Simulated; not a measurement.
Li6Si: results and run times by method

Li6Si has 7 atoms, and is taken here as neutral and with spin multiplicity 1. A run at the CCSD(T)/def2-TZVPD level (145 basis functions) needed 9.5 s, on 4 threads of an Arm Neoverse V2, building on an earlier run. Every run below took under ten seconds.

Neighbour distances: Li–Si 2.35 to 2.47 Å, Li–Li 2.79 to 3.12 Å. Single points, run with an electronic-structure code. Settings: no search from other starts. Each run used 4 threads of an Arm Neoverse V2.

Method     Basis                       Energy (hartree)  Correlation energy (hartree)  HOMO–LUMO gap (eV)  Wall time  Notes
LDA        def2-TZVP (121 functions)   −332.66908        –                             0.98                0.50 s     started from an earlier run
PBE-D4     def2-TZVP (121 functions)   −334.35246        –                             1.00                0.90 s     started from an earlier run
B97M-V     def2-TZVP (121 functions)   −334.70092        –                             0.99                4.1 s      started from an earlier run
r²SCAN-D4  def2-TZVP (121 functions)   −334.57053        –                             1.24                1.6 s      started from an earlier run
HF         STO-3G (39 functions)       −329.71022        –                             5.63                0.10 s
HSE06-D4   def2-TZVP (121 functions)   −334.38701        –                             1.35                1.0 s      started from an earlier run
ωB97M-V    def2-TZVP (121 functions)   −334.54530        –                             4.25                4.1 s      started from an earlier run
ωB97X-V    def2-TZVP (121 functions)   −334.53170        –                             4.76                3.9 s      started from an earlier run
MP2        def2-TZVP (121 functions)   −334.00332        −0.38744                      –                   0.55 s     5 frozen orbitals; started from an earlier run
RPA@PBE    def2-TZVP (121 functions)   −334.34828        −0.75977                      –                   1.6 s      5 frozen orbitals; started from an earlier run
CCSD(T)    def2-TZVPD (145 functions)  −334.07141        −0.45368                      –                   9.5 s      5 frozen orbitals; started from an earlier run

No ratio to PBE-D4/def2-TZVP is drawn for the higher levels, because of different settings or a start from an earlier run.

The CCSD(T)/def2-TZVPD run was launched with:
    dft run in.yaml --threads 4 --pin off --events-out ev --progress --plain --max-ram 3916MiB

Each time is the wall time of a single run on a shared host, where other jobs can slow it. The times of the program are those of a development build of December 2026. The results hold for the settings shown, and need not be converged.
